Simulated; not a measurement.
# How long does CCSD(T) take for CH4AlNO?

CH4AlNO (SMILES N=[C](O)[AlH2]) has 8 atoms, and is taken here as neutral and with spin multiplicity 1. A run at the CCSD(T)/def2-TZVPP level (191 basis functions) finished in 49 s, on 2 threads of an Arm Neoverse V1. Every run below took under a minute.

Neighbour distances include: Al–C 1.99 Å, C–O 1.35 Å, C–N 1.27 Å, Al–H 1.58 Å. Single points, run with an electronic-structure code. Hardware for each run: 2 threads of an Arm Neoverse V1.

| Method | Basis | Energy (hartree) | Correlation energy (hartree) | HOMO–LUMO gap (eV) | Dipole (D) | Wall time | Notes |
| --- | --- | --- | --- | --- | --- | --- | --- |
| BLYP-D4 | def2-TZVPP (191 functions) | −412.94403 | – | 3.20 | – | 2.0 s |  |
| revPBE-D4 | def2-TZVPP (191 functions) | −412.88174 | – | 3.23 | – | 2.0 s |  |
| B97M-V | def2-TZVPP (191 functions) | −412.88289 | – | 3.66 | – | 7.5 s |  |
| r²SCAN-D4 | def2-TZVPP (191 functions) | −412.84980 | – | 3.69 | 0.86 | 4.9 s | also forces |
| HSE06-D4 | def2-TZVPP (191 functions) | −412.64922 | – | 4.57 | – | 3.0 s |  |
| PBE0-D4 | def2-TZVPP (191 functions) | −412.66388 | – | 5.34 | – | 2.8 s |  |
| ωB97X-V | def2-TZVPP (191 functions) | −412.87213 | – | 9.69 | – | 8.0 s |  |
| B2PLYP | def2-TZVPP (191 functions) | −412.72678 | – | – | – | 4.8 s | 8 frozen orbitals |
| MP2 | def2-QZVPP (361 functions) | −412.22275 | −0.72792 | – | – | 16 s | 8 frozen orbitals |
| RPA@PBE | def2-TZVPP (191 functions) | −412.53012 | −1.10126 | – | – | 6.0 s | 8 frozen orbitals |
| CCSD(T) | def2-TZVPP (191 functions) | −412.21135 | −0.73161 | – | – | 49 s | 8 frozen orbitals |

With matching settings and hardware, B2PLYP/def2-TZVPP took about 2.4 times as long as BLYP-D4/def2-TZVPP, RPA@PBE/def2-TZVPP about 3.0 times and CCSD(T)/def2-TZVPP about 24 times. No ratio to BLYP-D4/def2-TZVPP is drawn for r²SCAN-D4/def2-TZVPP or MP2/def2-QZVPP, since the runs differ in settings.

The CCSD(T)/def2-TZVPP run was launched with `dft run in.yaml --threads 2 --pin off --events-out ev --progress --plain --max-ram 4352MiB`.

Each time is the wall time of a single run on a host shared with other jobs, which makes it rough. The times of the program are those of a development build of December 2026. Unless noted, its times include a search for a lower state from other starts. Results belong to these settings; their convergence is not shown here.
